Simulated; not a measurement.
What r²SCAN and B3LYP cost for WH5BrClF

WH5BrClF has 9 atoms, and is taken here as neutral and with spin multiplicity 1. A geometry optimisation at the B3LYP-D4/def2-SVP level (121 basis functions) needed 32 s, on 4 threads of an Arm Neoverse V2. Every run below took under a minute.

Neighbour distances at the start: W–Cl 2.37 Å, W–F 1.88 Å, W–H 1.66 to 1.68 Å, Br–H 1.50 Å. No bond of normal length joins WH4ClF and HBr, which come within 2.57 Å. Geometry optimisation, computed with an electronic-structure code. Settings: def2-SVP (121 functions); core potential. B3LYP-D4 took 32 s on 4 threads of an Arm Neoverse V2. Result: energy −3203.86184 hartree, dipole 3.52 D.

Neighbour distances at the start: W–Cl 2.29 Å, W–F 1.88 Å, W–H 1.66 to 1.68 Å, Br–H 1.50 Å. No bond of normal length joins WH4ClF and HBr, which come within 2.12 Å. Geometry optimisation, computed with an electronic-structure code. Settings: def2-SVP (121 functions); core potential. r²SCAN took 38 s on 4 threads of an Arm Neoverse V2. Result: energy −3203.74101 hartree, dipole 3.63 D.

The B3LYP-D4 run was launched with:
    dft run input.yaml --threads 4 --pin off --max-ram 5120MiB --backend cpu --events-out ev --progress --plain --runs-dir out

Times are wall-clock times, each measured once on a shared host, where other jobs can slow it. The program was a development build of December 2026, and later builds may differ in speed. Unless noted, its times include a search for a lower state from other starts. Results belong to these settings; their convergence is not shown here.
